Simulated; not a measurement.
# How long does r²SCAN take for BGeHSF?

BGeHSF (SMILES F.[S][B][Ge]) has 5 atoms, and is taken here as neutral and with spin multiplicity 2. A run at the r²SCAN-D4/def2-SVP level (83 basis functions) needed 2.4 s, on 1 thread of an Intel Xeon 6975P-C (Granite Rapids). Every run below took under ten seconds.

Neighbour distances: B–Ge 1.99 Å, B–S 1.65 Å, F–H 0.99 Å. No bond of normal length joins BGeS and HF, which come within 2.04 Å. Single points, run with an electronic-structure code. Settings: unrestricted. Each run used 1 thread of an Intel Xeon 6975P-C (Granite Rapids).
- r²SCAN-D4 (def2-SVP, 83 functions; no search from other starts): 2.4 s; energy −2599.88610 hartree
- HF (STO-3G, 38 functions): 0.78 s; energy −2567.80293 hartree

No cost ratio is given, since the runs differ in settings.

The r²SCAN-D4/def2-SVP run was launched with `dft run input.yaml --threads 1 --pin off --max-ram 2610MiB --events-out events.jsonl --progress --plain --runs-dir runs`.

Times are wall-clock times, each measured once on a shared host, where other jobs can slow it. The times of the program are those of a development build of December 2026. Unless noted, its times include a search for a lower state from other starts. Results belong to these settings; their convergence is not shown here.
